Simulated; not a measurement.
# The cost of calculations on Si2H3

Si2H3 has 5 atoms, and is taken here with a charge of +1 and with spin multiplicity 3, which need not be its ground state. A run at the CCSDT(Q)/cc-pVDZ level (51 basis functions) finished in 26 s, on 1 thread of an Arm Neoverse V2.

Neighbour distances: Si–Si 2.37 Å, Si–H 1.49 to 1.50 Å. Single points, computed with an electronic-structure code. Settings: cc-pVDZ (51 functions). Each one ran with 1 thread of an Arm Neoverse V2.

| Method | Energy (hartree) | Correlation energy (hartree) | Wall time | Notes |
| --- | --- | --- | --- | --- |
| PBE | −580.05220 | – | 6.5 s | unrestricted |
| r²SCAN | −580.29742 | – | 10 s | unrestricted |
| HF | −579.23572 | – | 0.90 s | unrestricted |
| B3LYP | −580.39717 | – | 2.5 s | unrestricted |
| PBE0 | −580.10985 | – | 2.6 s | unrestricted |
| ωB97M-V | −580.30191 | – | 12 s | unrestricted |
| B2PLYP | −580.10056 | – | 2.4 s | 10 frozen orbitals; unrestricted |
| MP2 | −579.37636 | −0.14474 | 1.7 s | 10 frozen orbitals; restricted open-shell; also forces |
| RPA@PBE | −579.53666 | −0.32568 | 9.5 s | 10 frozen orbitals; unrestricted |
| CCSD(T) | −579.42284 | −0.18712 | 4.3 s | 10 frozen orbitals; unrestricted |
| CCSDT(Q) | −579.42438 | −0.18866 | 26 s | 10 frozen orbitals; unrestricted |

No ratio to PBE is drawn for the higher levels, because of different settings or searches for a lower state. CCSDT(Q) lies 1.54 millihartree below CCSD(T).

The CCSDT(Q) run was launched with `dft run in.yaml --threads 1 --pin off --events-out ev --progress --plain --max-ram 2393MiB`.

Each time is the wall time of a single run on a shared host, where other jobs can slow it. The program was a development build of December 2026, and later builds may differ in speed. Unless noted, its times include a search for a lower state from other starts. Results belong to these settings; their convergence is not shown here.
